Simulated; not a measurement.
Timings for Zr31NbO64: PBE, HSE06 and more

The system is a supercell of composition Zr31NbO64 with a charge of +1 per cell. A run at the HSE06 level (96 atoms, 1×1×1 k mesh) needed 32 s, on one NVIDIA H100 GPU and 4 threads of an AMD EPYC 7R13 (Zen 3), building on an earlier run.

Cell: 96 atoms, edges of 10.241, 10.241 and 10.568 Å, angles of 90°, 11.55 Å³ per atom. Single points with forces, run with an electronic-structure code. Settings: no spin polarisation. Each one ran with one NVIDIA H100 GPU and 4 threads of an AMD EPYC 7R13 (Zen 3).

Method  Basis                         k mesh         Gap (eV)  Largest force (eV/Å)  Wall time  Notes
PBE     PAW (an earlier set), 420 eV  2×2×2 shifted  3.60      0.057                 9.8 s      started from an earlier run; also populations and analysis of states
r²SCAN  PAW (an earlier set), 500 eV  1×1×1          3.85      0.150                 2.5 s
HSE06   PAW (an earlier set), 420 eV  1×1×1          4.95      0.429                 32 s       started from an earlier run; also populations and analysis of states

No ratio to PBE is drawn for r²SCAN or HSE06, since the runs differ in settings.

Times are wall-clock times, each measured once on a host shared with other jobs, which makes it rough. Other jobs may have used the GPU too. The program was a development build of December 2026, and later builds may differ in speed. Gaps lie between the cell's highest filled and lowest empty level on the k mesh. Results belong to these settings; their convergence is not shown here.
